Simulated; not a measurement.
# BSiH2OCl at 5 levels of theory: results, times and hardware

BSiH2OCl has 6 atoms, and is taken here as neutral and with spin multiplicity 1. A run at the B3LYP-D4/def2-TZVPP level (174 basis functions) finished in 7.0 s, on 2 threads of an Arm Neoverse V1. Every run below took under a minute.

Neighbour distances: Si–Cl 1.98 Å, B–O 1.25 Å, B–H 1.26 Å. No bond of normal length joins BH2O and SiCl, which come within 2.45 Å. Single points, computed with an electronic-structure code. Settings: def2-TZVPP (174 functions). Hardware for each run: 2 threads of an Arm Neoverse V1.
- PBE-D4: 4.9 s; energy −850.51272 hartree
- r²SCAN-D4: 11 s; energy −850.83924 hartree
- B3LYP-D4: 7.0 s; energy −850.99634 hartree
- PBE0-D4: 5.5 s; energy −850.54765 hartree, HOMO–LUMO gap 1.35 eV
- ωB97M-V: 13 s; energy −850.84469 hartree

With matching settings and hardware, r²SCAN-D4 took about 2.1 times as long as PBE-D4, and ωB97M-V about 2.5 times.

The B3LYP-D4 run was launched with `dft run in.yaml --threads 2 --pin off --events-out ev --progress --plain --max-ram 4352MiB`.

Times are wall-clock times, each measured once on a shared host, where other jobs can slow it. The program was a development build of December 2026, and later builds may differ in speed. Unless noted, its times include a search for a lower state from other starts. The results hold for the settings shown, and need not be converged.
